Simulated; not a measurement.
# The cost of calculations on C7H6

C7H6 (SMILES [CH2]c1[c]cccc1) has 13 atoms, and is taken here as neutral and with spin multiplicity 3, which need not be its ground state. A geometry optimisation at the PBE0-D4/def2-TZVP level (253 basis functions) took 55 s, on 4 threads of an Arm Neoverse V1. Every run below took under a minute.

Neighbour distances at the start: C–C 1.38 to 1.45 Å, C–H 1.10 Å. Geometry optimisations, run with an electronic-structure code. Settings: unrestricted.

| Method | Basis | Energy (hartree) | Dipole (D) | Wall time | Hardware |
| --- | --- | --- | --- | --- | --- |
| LDA | def2-SVP (128 functions) | −267.51809 | 0.89 | 2.2 s | 4 threads, AMD EPYC 9R45 (Zen 5) |
| HF | 6-31G* (117 functions) | −268.50116 | 0.65 | 4.7 s | 4 threads, AMD EPYC 9R45 (Zen 5) |
| PBE0-D4 | def2-TZVP (253 functions) | −270.00607 | 0.81 | 55 s | 4 threads, Arm Neoverse V1 |

No ratio to LDA/def2-SVP is drawn for PBE0-D4/def2-TZVP, since the runs differ in hardware and settings. ⟨S²⟩ of the unrestricted determinant reaches 2.73, against 2.00 for a pure spin state.

The PBE0-D4/def2-TZVP run was launched with `dft run input.yaml --threads 4 --pin off --max-ram 10240MiB --backend cpu --events-out ev --progress --plain --runs-dir out`.

Each time is the wall time of a single run on a host shared with other jobs, which makes it rough. The program was a development build of December 2026, and later builds may differ in speed. Unless noted, its times include a search for a lower state from other starts. The results hold for the settings shown, and need not be converged.
